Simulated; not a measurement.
# What r²SCAN and PBE0 cost for GaGeH4OF

GaGeH4OF (SMILES [F][GaH][O][GeH3]) has 8 atoms, and is taken here as neutral and with spin multiplicity 3, which need not be its ground state. A run at the PBE0/def2-TZVPD level (224 basis functions) needed 3.5 min, on 2 threads of an AMD EPYC (Zen 3). Every run below took under five minutes.

Neighbour distances include: Ga–F 1.76 Å, Ge–O 1.79 Å, Ga–O 1.77 Å, Ge–H 1.53 to 1.54 Å. Single point, computed with an electronic-structure code. Settings: def2-TZVPD (224 functions); unrestricted. PBE0 took 3.5 min on 2 threads of an AMD EPYC (Zen 3). Result: energy −4178.57354 hartree.

Another geometry was used too. Neighbour distances include: Ga–F 1.74 Å, Ge–O 1.76 Å, Ga–O 1.72 Å, Ge–H 1.50 Å. Single point, computed with an electronic-structure code. Settings: def2-SVP (112 functions); unrestricted; no search from other starts. r²SCAN-D4 took 14 s on 2 threads of an AMD EPYC (Zen 3). Result: energy −4178.43776 hartree.

The PBE0/def2-TZVPD run was launched with `dft run input.yaml --threads 2 --pin off --max-ram 4350MiB --events-out events.jsonl --progress --plain --runs-dir runs`.

Times are wall-clock times, each measured once on a host shared with other jobs, which makes it rough. The program was a development build of December 2026, and later builds may differ in speed. Unless noted, its times include a search for a lower state from other starts. Results belong to these settings; their convergence is not shown here.
